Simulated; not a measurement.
# How long does r²SCAN take for KSiPHS?

KSiPHS (SMILES [Si]12[PH]3[S]1[K]23) has 5 atoms, and is taken here as neutral and with spin multiplicity 2. A run at the r²SCAN-D4/def2-SVP level (83 basis functions) took 13 s, on 1 thread of an Intel Xeon at 2.5 GHz (Skylake/Cascade Lake).

Neighbour distances include: K–S 3.00 Å, K–P 3.48 Å, K–Si 3.16 Å, P–S 2.07 Å. Single points, run with an electronic-structure code. Settings: unrestricted. Each run used 1 thread of an Intel Xeon at 2.5 GHz (Skylake/Cascade Lake).
- r²SCAN-D4 (def2-SVP, 83 functions; no search from other starts): 13 s; energy −1629.08555 hartree
- HF (STO-3G, 41 functions): 5.8 s; energy −1609.34252 hartree

No cost ratio is given, since the runs differ in settings. A busy host probably lengthened the run of HF/STO-3G.

The r²SCAN-D4/def2-SVP run was launched with `dft run input.yaml --threads 1 --pin off --max-ram 2610MiB --events-out events.jsonl --progress --plain --runs-dir runs`.

Times are wall-clock times, each measured once on a host shared with other jobs, which makes it rough. The times of the program are those of a development build of December 2026. Unless noted, its times include a search for a lower state from other starts. The results hold for the settings shown, and need not be converged.
